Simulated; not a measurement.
# What HF and r²SCAN cost for CH4CuNO

CH4CuNO (SMILES O=C[NH2+][CuH-]) has 8 atoms, and is taken here as neutral and with spin multiplicity 1. A run at the r²SCAN-D4/def2-SVP level (93 basis functions) took 1.7 s, on 2 threads of an Arm Neoverse V2.

Neighbour distances include: Cu–N 1.96 Å, C–O 1.20 Å, C–N 1.41 Å, Cu–H 1.45 Å. Single points, computed with an electronic-structure code. Each one ran with 2 threads of an Arm Neoverse V2.

| Method | Basis | Energy (hartree) | Wall time | Notes |
| --- | --- | --- | --- | --- |
| r²SCAN-D4 | def2-SVP (93 functions) | −1810.53332 | 1.7 s | no search from other starts |
| HF | STO-3G (37 functions) | −1787.47822 | 1.2 s |  |

No ratio is drawn from the two times, since the runs differ in settings.

The r²SCAN-D4/def2-SVP run was launched with `dft run input.yaml --threads 2 --pin off --max-ram 4350MiB --events-out events.jsonl --progress --plain --runs-dir runs`.

Each time is the wall time of a single run on a shared host, where other jobs can slow it. The times of the program are those of a development build of December 2026. Unless noted, its times include a search for a lower state from other starts. The results hold for the settings shown, and need not be converged.
